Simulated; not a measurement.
# C4H8AlNS at 3 levels of theory: results, times and hardware

C4H8AlNS (SMILES [NH3+][AlH2-][c]1cccs1) has 15 atoms, and is taken here as neutral and with spin multiplicity 1. A run at the CCSD(T)/def2-SVP level (146 basis functions) finished in 24 s, on 4 threads of an Arm Neoverse V1. Every run below took under a minute.

Neighbour distances include: C–S 1.72 to 1.74 Å, Al–N 2.07 Å, Al–C 1.97 Å, C–C 1.38 to 1.43 Å. Single points, computed with an electronic-structure code. Each run used 4 threads of an Arm Neoverse V1.
- PBE0 (def2-SVPD, 215 functions; also forces): 6.6 s; energy −851.79203 hartree, HOMO–LUMO gap 5.93 eV, dipole 5.06 D
- MP2 (def2-TZVPP, 351 functions; 15 frozen orbitals): 11 s; energy −851.27683 hartree, correlation energy −1.13214 hartree
- CCSD(T) (def2-SVP, 146 functions; 15 frozen orbitals): 24 s; energy −850.69525 hartree, correlation energy −1.01059 hartree

No ratio to PBE0/def2-SVPD is drawn for MP2/def2-TZVPP or CCSD(T)/def2-SVP, since the runs differ in settings.

The CCSD(T)/def2-SVP run was launched with `dft run input.yaml --threads 4 --pin off --max-ram 7830MiB --events-out events.jsonl --progress --plain --runs-dir runs`.

Times are wall-clock times, each measured once on a shared host, where other jobs can slow it. The times of the program are those of a development build of December 2026. Unless noted, its times include a search for a lower state from other starts. Results belong to these settings; their convergence is not shown here.
